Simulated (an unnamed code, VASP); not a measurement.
# What PBE and HSE06 cost for HfSnO4

The system is a crystal of composition HfSnO4. A run at the HSE06 level (6 atoms, 4×4×4 k mesh) took 1.7 min in the unnamed code, on one NVIDIA H100 GPU and 2 threads of an AMD EPYC 7R13 (Zen 3).

Cell: 6 atoms, space group P-4m2, edges of 3.564, 3.564 and 5.338 Å, angles of 90°, 11.30 Å³ per atom. Single points with forces, stress and bands on a path, computed with the unnamed code. Settings: no spin polarisation.

| Method | Basis | k mesh | Gap (eV) | Pressure (GPa) | Largest force (eV/Å) | Wall time | Hardware | Notes |
| --- | --- | --- | --- | --- | --- | --- | --- | --- |
| PBE | PAW, 420 eV | 8×8×6 | 2.03 | 7.1 | 0.264 | 12 s | 2 threads, AMD EPYC 7R13 (Zen 3) | also fields on a grid |
| r²SCAN | PAW, 500 eV | 8×8×6 | 2.58 | 0.0 | 0.001 | 13 s | 2 threads, AMD EPYC 7R13 (Zen 3) |  |
| HSE06 | PAW, 420 eV | 4×4×4 | 3.43 | −1.1 | 0.130 | 1.7 min | 1 × NVIDIA H100 + 2 threads, AMD EPYC 7R13 (Zen 3) | also fields on a grid |
| PBE0 | PAW, 420 eV | 4×4×4 | 4.16 | −1.1 | 0.136 | 38 s | 1 × NVIDIA H100 + 2 threads, AMD EPYC 7R13 (Zen 3) | also fields on a grid |

No ratio to PBE is drawn for r²SCAN, HSE06 or PBE0, since the runs differ in hardware or settings.

Starting cell: 6 atoms, space group P-4m2, edges of 3.600, 3.600 and 5.425 Å, angles of 90°, 11.72 Å³ per atom. Relaxations of cell and atoms, computed with VASP 6.6.1. Settings: plane waves to 600 eV with PAW (Hf_pv, O, Sn_d); a 6×6×4 k mesh; no spin polarisation.

| Method | Relaxed volume (Å³/atom) | Gap (eV) | Hardware |
| --- | --- | --- | --- |
| PBEsol | 11.17 | 1.87 | 1 MPI rank, virtual AMD Turin |
| r²SCAN | 11.23 | 2.58 | 1 MPI rank, Intel Xeon |

The cell relaxes to 11.23 Å³ per atom with r²SCAN, against 11.17 with PBEsol.

Each step of the r²SCAN (VASP) run was launched with `mpirun -np 1 vasp_std > vasp.out`.

Each time is the wall time of a single run on a host shared with other jobs, which makes it rough. Other jobs may have used the GPU too. The times of the unnamed code are those of a development build of December 2026. Gaps are read on the k mesh, which can miss the band edges. Results belong to these settings; their convergence is not shown here.
